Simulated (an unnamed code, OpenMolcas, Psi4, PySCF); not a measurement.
The cost of calculations on BHOF2

BHOF2 has 5 atoms, and is taken here with a charge of +1 and with spin multiplicity 2. A run at the CCSD(T)/def2-SVPD level (97 basis functions) needed 2.1 min in the unnamed code, on 1 thread of an Arm Neoverse V2.

Neighbour distances: B–F 1.32 to 1.33 Å, B–O 1.35 Å, O–H 0.96 Å. Single points, computed with the unnamed code. Settings: def2-SVPD (97 functions); unrestricted. Each one ran with 1 thread of an Arm Neoverse V2.

Method   Energy (hartree)  Correlation energy (hartree)  Wall time  Notes
BLYP     −299.80659        –                             20 s
PBE      −299.53195        –                             21 s
r²SCAN   −299.69015        –                             43 s
HF       −298.50739        –                             5.1 s
B3LYP    −299.82593        –                             21 s
PBE0     −299.51905        –                             18 s
ωB97M-V  −299.74036        –                             2.1 min
B2PLYP   −299.59234        –                             16 s       4 frozen orbitals
MP2      −299.11373        −0.60634                      4.8 s      4 frozen orbitals
RPA@PBE  −299.40917        −1.01331                      34 s       4 frozen orbitals
CCSD(T)  −299.14841        −0.64102                      2.1 min    4 frozen orbitals

No ratio to PBE is drawn for the higher levels, because of different settings or searches for a lower state. MP2 gives 95 % of the correlation energy of CCSD(T).

The geometry is the same as above. Single points, run with Psi4 1.11. Settings: def2-SVPD (97 functions); unrestricted.

Method     Energy (hartree)  Correlation energy (hartree)  Hardware                                             Notes
PBE        −299.53195        –                             1 thread, Intel Xeon 6975P-C (Granite Rapids)        also forces
M06-L      −299.77841        –                             1 thread, Intel Xeon Platinum 8259CL (Cascade Lake)  also forces
HF         −298.50739        –                             1 thread, Intel Xeon 6975P-C (Granite Rapids)
CAM-B3LYP  −299.71741        –                             1 thread, Intel Xeon Platinum 8259CL (Cascade Lake)  also forces
B2PLYP     −299.59236        –                             1 thread, Intel Xeon Platinum 8259CL (Cascade Lake)  4 frozen orbitals; density fitting for correlation
MP2        −299.11373        −0.60634                      1 thread, Intel Xeon 6975P-C (Granite Rapids)        4 frozen orbitals
MP3        −299.12096        −0.61357                      1 thread, AMD EPYC 9B45 (Zen 5)                      4 frozen orbitals
CCSD       −299.13364        −0.62625                      1 thread, Intel Xeon Platinum 8259CL (Cascade Lake)  4 frozen orbitals

MP2 gives 97 % of the correlation energy of CCSD.

The geometry is the same as above. Single points, run with PySCF 2.14.0. Settings: def2-SVPD (97 functions); unrestricted. Each one ran with 1 thread of an Arm Neoverse V2.

Method   Energy (hartree)  Correlation energy (hartree)  Notes
BLYP     −299.80659        –
r²SCAN   −299.68995        –
B3LYP    −299.82593        –
B2PLYP   −299.59234        –                             4 frozen orbitals
CCSD(T)  −299.14841        −0.64102                      4 frozen orbitals

The geometry is the same as above. Single points, run with OpenMolcas 26.06. Settings: def2-SVPD (97 functions); unrestricted. Each one ran with 1 thread of an Arm Neoverse V2.

Method  Energy (hartree)
PBE     −299.52894
r²SCAN  −299.68995
HF      −298.50739
B3LYP   −299.82593

The CCSD(T) (unnamed code) run was launched with:
    dft run molecule.yaml --threads 1 --pin off --max-ram 3480MiB --events-out events.jsonl --progress --plain --runs-dir runs

Each time is the wall time of a single run on a shared host, where other jobs can slow it. The unnamed code was a development build of December 2026, and later builds may differ in speed. Unless noted, its times include a search for a lower state from other starts. Results belong to these settings; their convergence is not shown here.
